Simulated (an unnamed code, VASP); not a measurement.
What PBE and HSE06 cost for HfSeS

The system is a slab of composition HfSeS. A run at the HSE06 level (3 atoms, 6×6×1 k mesh) needed 74 s in the unnamed code, on one NVIDIA H100 GPU and 2 threads of an AMD EPYC 7R13 (Zen 3).

Cell: 3 atoms, edges of 3.605, 3.605 and 31.127 Å, angles of 90°, 90° and 120°. Single points with forces, stress, bands on a path and fields on a grid, computed with the unnamed code. Settings: no spin polarisation.

Method  Basis        k mesh   Gap (eV)  Largest force (eV/Å)  Wall time  Hardware
PBE     PAW, 420 eV  12×12×1  0.98      0.311                 11 s       2 threads, AMD EPYC 7R13 (Zen 3)
r²SCAN  PAW, 500 eV  12×12×1  1.30      0.000                 19 s       2 threads, AMD EPYC 7R13 (Zen 3)
HSE06   PAW, 420 eV  6×6×1    1.77      0.029                 74 s       1 × NVIDIA H100 + 2 threads, AMD EPYC 7R13 (Zen 3)
PBE0    PAW, 420 eV  6×6×1    2.45      0.034                 97 s       1 × NVIDIA H100 + 2 threads, AMD EPYC 7R13 (Zen 3)

No ratio to PBE is drawn for r²SCAN, HSE06 or PBE0, since the runs differ in hardware or settings.

The cell is the same as above. Single points with forces and stress, run with VASP 6.6.1. Settings: a 6×6×1 k mesh; no spin polarisation.

Method  Basis                       Gap (eV)  Largest force (eV/Å)  Hardware
PBE     PAW (Hf_pv, S, Se), 400 eV  1.04      0.253                 1 MPI rank, Intel Xeon
r²SCAN  PAW (Hf_pv, S, Se), 440 eV  1.36      0.082                 1 MPI rank, Intel Xeon
HSE06   PAW (Hf_pv, S, Se), 400 eV  1.77      0.175                 1 MPI rank, Intel Xeon (Emerald Rapids)

The gap is 0.73 eV wider with HSE06 than with PBE.

The starting cell is the same as above. Relaxation of the atoms and part of the cell, computed with the unnamed code. Settings: plane waves to 420 eV with PAW; a 6×6×1 k mesh; no spin polarisation. HSE06 took 2.6 min on one NVIDIA H100 GPU and 2 threads of an AMD EPYC 7R13 (Zen 3). Result: gap 1.78 eV.

Another structure of this composition, at the start: 3 atoms, edges of 3.609, 3.609 and 31.127 Å, angles of 90°, 90° and 120°. Relaxations of the atoms and part of the cell, computed with the unnamed code. Settings: a 12×12×1 k mesh; no spin polarisation. Hardware for each run: one NVIDIA H100 GPU and 2 threads of an AMD EPYC 7R13 (Zen 3).

Method  Basis        Gap (eV)  Wall time  Notes
PBEsol  PAW, 420 eV  0.83      52 s
r²SCAN  PAW, 500 eV  1.30      69 s       also fields on a grid

No cost ratio is given, since the runs differ in settings.

Each step of the HSE06 (VASP) run was launched with:
    mpirun -np 1 vasp_std > vasp.out

Each time is the wall time of a single run on a host shared with other jobs, which makes it rough. Other jobs may have used the GPU too. The unnamed code was a development build of December 2026, and later builds may differ in speed. Gaps lie between the cell's highest filled and lowest empty level on the k mesh. Results belong to these settings; their convergence is not shown here.
